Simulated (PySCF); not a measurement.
# Timings for C7H11O2Tb: revPBE and B3LYP

C7H11O2Tb has 21 atoms, and is taken here with a charge of +1 and with spin multiplicity 1. A run at the B3LYP level (211 basis functions) finished in 22 s in PySCF, on 4 threads of an Arm Neoverse V1, building on an earlier run. Every run below took under a minute.

Neighbour distances include: Tb–O 1.95 Å, Tb–C 2.55 to 3.35 Å, C–O 1.41 Å, C–C 1.41 to 1.43 Å. Single points with forces, computed with PySCF 2.14.0. Settings: Tb lcecp-2-SVP with ECP53, C def2-SVP, H def2-SVP, O def2-SVP (211 functions); density fitting; 7 f electrons in the core, outside the multiplicity; started from an earlier run. Each run used 4 threads of an Arm Neoverse V1.
- revPBE: 22 s; energy −466.67842 hartree, HOMO–LUMO gap 2.54 eV
- B3LYP: 22 s; energy −466.77057 hartree, HOMO–LUMO gap 3.81 eV

No cost ratio is given, because of a start from an earlier run.

The B3LYP run was launched with `OMP_NUM_THREADS=4 python run.py`.

Each time is the wall time of a single run on a shared host, where other jobs can slow it. Results belong to these settings; their convergence is not shown here.
